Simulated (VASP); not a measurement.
# The cost of calculations on TmZn

The system is a crystal of composition TmZn. A run at the r²SCAN level (2 atoms, 6×6×6 k mesh) took 4.2 min in VASP, with 1 MPI rank on an AMD EPYC (Zen 5). Every run below took under five minutes.

Cell: 2 atoms, space group Pm-3m, edges of 3.514 Å, angles of 90°, 21.70 Å³ per atom. Single points, computed with VASP 6.6.1.
- LDA+U (plane waves to 600 eV with PAW (Tm, Zn); 8×8×8 mesh; U = 7 eV on Tm; no spin polarisation; also fields on a grid): 1.8 min with 1 MPI rank on an AMD EPYC (Zen 5); no gap, pressure 0.5 GPa
- PBE (plane waves to 600 eV with PAW (Tm, Zn); 8×8×8 mesh; spin-polarised; also populations): 78 s with 1 MPI rank on an Intel Xeon Platinum 8559C (Emerald Rapids); no gap, pressure 2.4 GPa, net moment 1.31 μB
- r²SCAN (plane waves to 800 eV with PAW (Tm, Zn); 6×6×6 mesh; spin-polarised; also populations): 4.2 min with 1 MPI rank on an AMD EPYC (Zen 5); no gap, pressure 0.9 GPa, net moment 1.62 μB

No ratio to PBE is drawn for r²SCAN, since the runs differ in hardware and settings. The time of r²SCAN includes a first step with PBE, which took 58 s.

Each step of the r²SCAN run was launched with `mpirun -np 1 vasp_std > vasp.out`.

Times are wall-clock times, each measured once on a shared host, where other jobs can slow it. Some runs may not have reached the lowest state. The results hold for the settings shown, and need not be converged.
